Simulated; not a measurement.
# Timings for CH5SSb: LDA and PBE0

CH5SSb has 8 atoms, and is taken here with a charge of +1 and with spin multiplicity 2. A run at the PBE0-D3(BJ)-ATM/def2-TZVP level (148 basis functions) took 14 s, on 2 threads of an Arm Neoverse V1. Every run below took under a minute.

Neighbour distances include: Sb–S 2.43 Å, C–Sb 2.16 Å, Sb–H 1.71 Å, S–H 1.34 Å. Single points, run with an electronic-structure code. Settings: core potential. Each one ran with 2 threads of an Arm Neoverse V1.

| Method | Basis | Energy (hartree) | Wall time | Notes |
| --- | --- | --- | --- | --- |
| LDA | def2-mTZVP (92 functions) | −677.10276 | 3.4 s | restricted open-shell |
| PBE0-D3(BJ)-ATM | def2-TZVP (148 functions) | −679.08795 | 14 s | unrestricted; also forces |

No ratio is drawn from the two times, since the runs differ in settings.

The PBE0-D3(BJ)-ATM/def2-TZVP run was launched with `dft run in.yaml --threads 2 --pin off --events-out ev --progress --plain --max-ram 4352MiB`.

Times are wall-clock times, each measured once on a shared host, where other jobs can slow it. The times of the program are those of a development build of December 2026. Unless noted, its times include a search for a lower state from other starts. Results belong to these settings; their convergence is not shown here.
